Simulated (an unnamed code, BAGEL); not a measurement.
What HF and HSE06 cost for CH2BBrO

CH2BBrO (SMILES BrC1BO1) has 6 atoms, and is taken here as neutral and with spin multiplicity 3, which need not be its ground state. A run at the HSE06/cc-pVDZ level (79 basis functions) needed 6.0 s in the unnamed code, on 2 threads of an Arm Neoverse N1. Every run below took under a minute.

Neighbour distances include: C–Br 1.92 Å, C–O 1.47 Å, B–O 1.34 Å, B–C 1.50 Å. Single point, run with BAGEL 1.2.2. Settings: def2-SVPD (120 functions); restricted open-shell; density fitting with qzvpp-jkfit. HF took 27 s on 1 thread of an Arm Neoverse V1. Result: energy −2710.34359 hartree, dipole 1.43 D.

Another geometry was used too. Neighbour distances include: C–Br 1.83 Å, C–O 1.60 Å, B–O 1.05 Å, B–C 1.81 Å. No bond of normal length joins CHBBrO and H, which come within 1.57 Å. The geometry need not be a minimum. Single point, run with the unnamed code. Settings: cc-pVDZ (79 functions); unrestricted; scalar-relativistic. HSE06 took 6.0 s on 2 threads of an Arm Neoverse N1. Result: energy −2737.33929 hartree.

The HSE06/cc-pVDZ run was launched with:
    dft run in.yaml --threads 2 --pin off --events-out ev --progress --plain --max-ram 4352MiB

Times are wall-clock times, each measured once on a shared host, where other jobs can slow it. The unnamed code was a development build of December 2026, and later builds may differ in speed. Unless noted, its times include a search for a lower state from other starts. The results hold for the settings shown, and need not be converged.
